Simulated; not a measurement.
# How long does PBE0 take for C3H8OZn?

C3H8OZn (SMILES CC[CH2][Zn][OH]) has 13 atoms, and is taken here as neutral and with spin multiplicity 3, which need not be its ground state. A run at the PBE0/def2-SVPD level (181 basis functions) finished in 40 s, on 2 threads of an Arm Neoverse V1.

Neighbour distances include: Zn–O 1.77 Å, Zn–C 1.91 Å, C–C 1.53 to 1.54 Å, O–H 0.97 Å. Single point, run with an electronic-structure code. Settings: def2-SVPD (181 functions); unrestricted. PBE0 took 40 s on 2 threads of an Arm Neoverse V1. Result: energy −1972.71498 hartree.

Another geometry was used too. Neighbour distances include: Zn–O 1.74 Å, Zn–C 2.02 Å, C–C 1.52 Å, O–H 0.95 Å. Single point, run with an electronic-structure code. Settings: def2-SVP (127 functions); unrestricted; no search from other starts. r²SCAN-D4 took 9.3 s on 2 threads of an Arm Neoverse V1. Result: energy −1973.05986 hartree.

The PBE0/def2-SVPD run was launched with `dft run input.yaml --threads 2 --pin off --max-ram 4350MiB --events-out events.jsonl --progress --plain --runs-dir runs`.

Each time is the wall time of a single run on a shared host, where other jobs can slow it. The program was a development build of December 2026, and later builds may differ in speed. Unless noted, its times include a search for a lower state from other starts. The results hold for the settings shown, and need not be converged.
